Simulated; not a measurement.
# Ga32As11P21: results and run times by method

The system is a periodic cell of composition Ga32As11P21. A run at the HSE06 level (64 atoms, 1×1×1 shifted k mesh) needed 83 s, on one NVIDIA H100 GPU and 2 threads of an AMD EPYC 7R13 (Zen 3).

Cell: 64 atoms, space group P1, edges of 11.032 Å, angles of 90°, 20.98 Å³ per atom. Single points with forces, populations and analysis of states, computed with an electronic-structure code. Settings: plane waves to 420 eV with PAW; a 1×1×1 shifted k mesh; no spin polarisation; symmetry off. Each one ran with one NVIDIA H100 GPU and 2 threads of an AMD EPYC 7R13 (Zen 3).

| Method | Gap (eV) | Largest force (eV/Å) | Wall time | Notes |
| --- | --- | --- | --- | --- |
| PBE | 1.74 | 1.594 | 6.2 s | also fields on a grid |
| HSE06 | 2.60 | 1.612 | 83 s |  |

No ratio is drawn from the two times, since the runs differ in settings. The gap is 0.86 eV wider with HSE06 than with PBE. The forces show that the atoms are well away from equilibrium.

The HSE06 run was launched with `dft run in.yaml --threads 2 --pin off --max-ram 20900MiB --runs-dir r --events-out ev --progress --plain --backend cuda --devices 0, --max-vram 18GiB`.

Times are wall-clock times, each measured once on a host shared with other jobs, which makes it rough. Other jobs may have used the GPU too. The program was a development build of December 2026, and later builds may differ in speed. Gaps are read on the k mesh, which can miss the band edges. The results hold for the settings shown, and need not be converged.
